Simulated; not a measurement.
# The cost of calculations on C4H4N2S

C4H4N2S (SMILES N=Cc1cnsc1) has 11 atoms, and is taken here as neutral and with spin multiplicity 1. A run at the CCSD(T)/def2-SVP level (122 basis functions) took 22 s, on 2 threads of an Intel Xeon at 2.7 GHz. Every run below took under a minute.

Neighbour distances include: N–S 1.68 Å, C–S 1.72 Å, C–N 1.28 to 1.32 Å, C–C 1.39 to 1.47 Å. Single points, computed with an electronic-structure code. Each one ran with 2 threads of an Intel Xeon at 2.7 GHz.
- MP2 (def2-TZVPP, 284 functions; 11 frozen orbitals): 14 s; energy −661.49596 hartree, correlation energy −1.20505 hartree
- CCSD(T) (def2-SVP, 122 functions; 11 frozen orbitals): 22 s; energy −660.90591 hartree, correlation energy −1.06095 hartree

No ratio is drawn from the two times, since the runs differ in settings.

Another geometry was used too. Neighbour distances include: N–S 1.63 Å, C–S 1.71 Å, C–N 1.26 to 1.30 Å, C–C 1.38 to 1.46 Å. Single point, computed with an electronic-structure code. Settings: def2-SVP (122 functions); no search from other starts. r²SCAN-D4 took 2.9 s on 2 threads of an Intel Xeon at 2.7 GHz. Result: energy −661.99189 hartree.

The CCSD(T)/def2-SVP run was launched with `dft run input.yaml --threads 2 --pin off --max-ram 4350MiB --events-out events.jsonl --progress --plain --runs-dir runs`.

Each time is the wall time of a single run on a shared host, where other jobs can slow it. The times of the program are those of a development build of December 2026. Unless noted, its times include a search for a lower state from other starts. Results belong to these settings; their convergence is not shown here.
